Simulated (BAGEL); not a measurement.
# C2H5OP at 3 levels of theory: results, times and hardware

C2H5OP (SMILES COC=P) has 9 atoms, and is taken here as neutral and with spin multiplicity 1. A run at the B3LYP/cc-pVDZ level (85 basis functions) needed 7.8 s in BAGEL, on 1 thread of an Arm Neoverse V2. Every run below took under ten seconds.

Neighbour distances: C–P 1.68 Å, C–O 1.35 to 1.41 Å, P–H 1.40 Å, C–H 1.09 to 1.10 Å. Single points, run with BAGEL 1.2.2. Settings: cc-pVDZ (85 functions); density fitting with qzvpp-jkfit. Each run used 1 thread of an Arm Neoverse V2.

| Method | Energy (hartree) | HOMO–LUMO gap (eV) | Dipole (D) | Wall time |
| --- | --- | --- | --- | --- |
| HF | −494.19737 | 11.22 | 3.40 | 1.4 s |
| B3LYP | −495.76813 | 5.01 | 3.09 | 7.8 s |
| PBE0 | −495.44233 | 5.42 | 3.21 | 7.8 s |

No ratio to HF is drawn for B3LYP or PBE0, because of a very short run.

The B3LYP run was launched with `BAGEL_NUM_THREADS=1 BAGEL input.json > input.out`.

Times are wall-clock times, each measured once on a host shared with other jobs, which makes it rough. The results hold for the settings shown, and need not be converged.
